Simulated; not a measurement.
# Cd2B2O5 at 4 levels of theory: results, times and hardware

The system is a periodic cell of composition Cd2B2O5. A run at the HSE06 level (18 atoms, 4×2×2 k mesh) took 35 s, on one NVIDIA H100 GPU and 4 threads of an AMD EPYC 7R13 (Zen 3). Every run below took under five minutes.

Cell: 18 atoms, space group P-1, edges of 3.450, 6.373 and 9.966 Å, angles of 105.7°, 90.8° and 91.8°, 11.71 Å³ per atom. Single points with forces, stress and bands on a path, run with an electronic-structure code. Settings: no spin polarisation. Hardware for each run: one NVIDIA H100 GPU and 4 threads of an AMD EPYC 7R13 (Zen 3).

| Method | Basis | k mesh | Gap (eV) | Pressure (GPa) | Largest force (eV/Å) | Wall time |
| --- | --- | --- | --- | --- | --- | --- |
| PBE | PAW, 420 eV | 8×4×4 | 2.67 | 4.8 | 0.231 | 4.9 s |
| r²SCAN | PAW, 500 eV | 8×4×4 | 3.17 | 0.0 | 0.003 | 6.2 s |
| HSE06 | PAW, 420 eV | 4×2×2 | 4.38 | 0.0 | 0.204 | 35 s |
| PBE0 | PAW, 420 eV | 4×2×2 | 5.12 | −0.1 | 0.199 | 87 s |

No ratio to PBE is drawn for r²SCAN, HSE06 or PBE0, since the runs differ in settings.

Starting cell: 18 atoms, space group P-1, edges of 3.515, 6.462 and 10.056 Å, angles of 105.9°, 91.5° and 91.2°, 12.20 Å³ per atom. Relaxation of cell and atoms, run with an electronic-structure code. Settings: plane waves to 500 eV with PAW; a 6×4×4 k mesh; no spin polarisation. r²SCAN took 36 s on one NVIDIA H100 GPU and 4 threads of an AMD EPYC 7R13 (Zen 3). Result: relaxed volume 11.71 Å³/atom, gap 3.17 eV.

Times are wall-clock times, each measured once on a host shared with other jobs, which makes it rough. Other jobs may have used the GPU too. The times of the program are those of a development build of December 2026. Gaps are read on the k mesh, which can miss the band edges. The results hold for the settings shown, and need not be converged.
